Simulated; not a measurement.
# C3H3FN2O at 3 levels of theory: results, times and hardware

C3H3FN2O (SMILES Oc1cn[nH]c1F) has 10 atoms, and is taken here as neutral and with spin multiplicity 1. A run at the CCSD(T)/def2-SVP level (113 basis functions) took 36 s, on 2 threads of an Intel Xeon at 2.5 GHz (Skylake/Cascade Lake). Every run below took under a minute.

Neighbour distances include: C–F 1.34 Å, C–O 1.36 Å, N–N 1.35 Å, C–N 1.34 to 1.37 Å. Single points, run with an electronic-structure code. Each one ran with 2 threads of an Intel Xeon at 2.5 GHz (Skylake/Cascade Lake).

| Method | Basis | Energy (hartree) | Correlation energy (hartree) | Wall time | Notes |
| --- | --- | --- | --- | --- | --- |
| MP2 | def2-TZVPP (259 functions) | −400.00211 | −1.35841 | 23 s | 7 frozen orbitals |
| CCSD(T) | def2-SVP (113 functions) | −399.31468 | −1.14418 | 36 s | 7 frozen orbitals |

No ratio is drawn from the two times, since the runs differ in settings.

Another geometry was used too. Neighbour distances include: C–F 1.34 Å, C–O 1.35 Å, N–N 1.33 Å, C–N 1.32 to 1.35 Å. Single point, computed with an electronic-structure code. Settings: def2-SVP (113 functions); no search from other starts. r²SCAN-D4 took 4.2 s on 2 threads of an Intel Xeon at 2.5 GHz (Skylake/Cascade Lake). Result: energy −400.14309 hartree, HOMO–LUMO gap 5.28 eV.

The CCSD(T)/def2-SVP run was launched with `dft run input.yaml --threads 2 --pin off --max-ram 5220MiB --events-out events.jsonl --progress --plain --runs-dir runs`.

Times are wall-clock times, each measured once on a shared host, where other jobs can slow it. The times of the program are those of a development build of December 2026. Unless noted, its times include a search for a lower state from other starts. Results belong to these settings; their convergence is not shown here.
